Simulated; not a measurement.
# C5H12Si at 11 levels of theory: results, times and hardware

C5H12Si has 18 atoms, and is taken here with a charge of +1 and with spin multiplicity 2. A run at the CCSD(T)/def2-SVP level (148 basis functions) needed 75 s, on 8 threads of an Arm Neoverse V2. Every run below took under five minutes.

Neighbour distances: Si–C 1.85 to 1.96 Å, C–C 1.36 Å, C–H 1.10 to 1.11 Å. Single points, computed with an electronic-structure code. Settings: def2-SVP (148 functions); unrestricted. Hardware for each run: 8 threads of an Arm Neoverse V2.

| Method | Energy (hartree) | Correlation energy (hartree) | Wall time | Notes |
| --- | --- | --- | --- | --- |
| PBE | −486.26158 | – | 2.1 s |  |
| SVWN5 | −483.64720 | – | 1.2 s |  |
| r²SCAN | −486.54409 | – | 4.2 s |  |
| HF | −484.73304 | – | 1.7 s |  |
| B3LYP | −486.71988 | – | 2.4 s |  |
| PBE0-D4 | −486.33867 | – | 2.5 s |  |
| ωB97M-V | −486.53870 | – | 8.7 s |  |
| B2PLYP | −486.31805 | – | 3.3 s | 10 frozen orbitals |
| MP2 | −485.49899 | −0.76595 | 1.6 s | 10 frozen orbitals |
| RPA@PBE | −486.03396 | −1.35940 | 5.7 s | 10 frozen orbitals |
| CCSD(T) | −485.61820 | −0.88516 | 75 s | 10 frozen orbitals |

No ratio to PBE is drawn for the higher levels, because of different settings or searches for a lower state. MP2 gives 87 % of the correlation energy of CCSD(T).

The CCSD(T) run was launched with `dft run input.yaml --threads 8 --pin off --max-ram 17400MiB --events-out events.jsonl --progress --plain --runs-dir runs`.

Times are wall-clock times, each measured once on a shared host, where other jobs can slow it. The program was a development build of December 2026, and later builds may differ in speed. Unless noted, its times include a search for a lower state from other starts. The results hold for the settings shown, and need not be converged.
